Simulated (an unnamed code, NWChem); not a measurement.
What CCSD(T) cost for C3H6O3

C3H6O3 (SMILES O=COCCO) has 12 atoms, and is taken here as neutral and with spin multiplicity 1. A run at the CCSD(T)/def2-TZVPP level (270 basis functions) finished in 5.4 min in the unnamed code, on 4 threads of an Arm Neoverse V1.

Neighbour distances: C–O 1.19 to 1.44 Å, C–C 1.50 Å, O–H 0.96 Å, C–H 1.09 to 1.10 Å. Single points, computed with the unnamed code. Each one ran with 4 threads of an Arm Neoverse V1.

Method     Basis                       Energy (hartree)  Correlation energy (hartree)  HOMO–LUMO gap (eV)  Dipole (D)  Wall time  Notes
BLYP-D4    def2-TZVPP (270 functions)  −343.67127        –                             5.32                –           2.4 s
revPBE-D4  def2-TZVPP (270 functions)  −343.66215        –                             5.35                –           2.4 s
B97M-V     def2-TZVPP (270 functions)  −343.67319        –                             6.18                –           11 s
r²SCAN-D4  def2-TZVPP (270 functions)  −343.56335        –                             5.93                1.62        5.5 s      also forces
HSE06-D4   def2-TZVPP (270 functions)  −343.34959        –                             7.36                –           3.8 s
LC-ωPBE    def2-TZVPP (270 functions)  −343.53452        –                             13.52               –           3.0 s
PBE0-D4    def2-TZVPP (270 functions)  −343.36675        –                             8.16                –           4.0 s
PBE-QIDH   def2-TZVPP (270 functions)  −343.31056        –                             –                   –           8.0 s      6 frozen orbitals
MP2        def2-QZVPP (522 functions)  −343.13282        −1.28916                      –                   –           30 s       6 frozen orbitals
RPA@PBE    def2-TZVPP (270 functions)  −343.63544        −1.87971                      –                   –           7.0 s      6 frozen orbitals
CCSD(T)    def2-TZVPP (270 functions)  −343.10282        −1.27498                      –                   –           5.4 min    6 frozen orbitals

On like hardware and at like settings, PBE-QIDH/def2-TZVPP took about 3.3 times as long as BLYP-D4/def2-TZVPP, RPA@PBE/def2-TZVPP about 2.9 times and CCSD(T)/def2-TZVPP about 130 times. No ratio to BLYP-D4/def2-TZVPP is drawn for r²SCAN-D4/def2-TZVPP or MP2/def2-QZVPP, since the runs differ in settings.

Another geometry was used too. Neighbour distances: C–O 1.20 to 1.43 Å, C–C 1.51 Å, O–H 0.96 Å, C–H 1.09 to 1.10 Å. Single points with forces, run with NWChem 7.3.0. Each run used 1 thread of an Intel Xeon Platinum 8488C (Sapphire Rapids).

Method  Basis                    Energy (hartree)  HOMO–LUMO gap (eV)  Dipole (D)  Notes
PBE     6-31G** (114 functions)  −343.19734        5.36                2.65
B3LYP   6-31G* (102 functions)   −343.58196        7.72                2.70        Cartesian functions

The CCSD(T)/def2-TZVPP run was launched with:
    dft run in.yaml --threads 4 --pin off --events-out ev --progress --plain --max-ram 10444MiB

Times are wall-clock times, each measured once on a host shared with other jobs, which makes it rough. The unnamed code was a development build of December 2026, and later builds may differ in speed. Unless noted, its times include a search for a lower state from other starts. The results hold for the settings shown, and need not be converged.
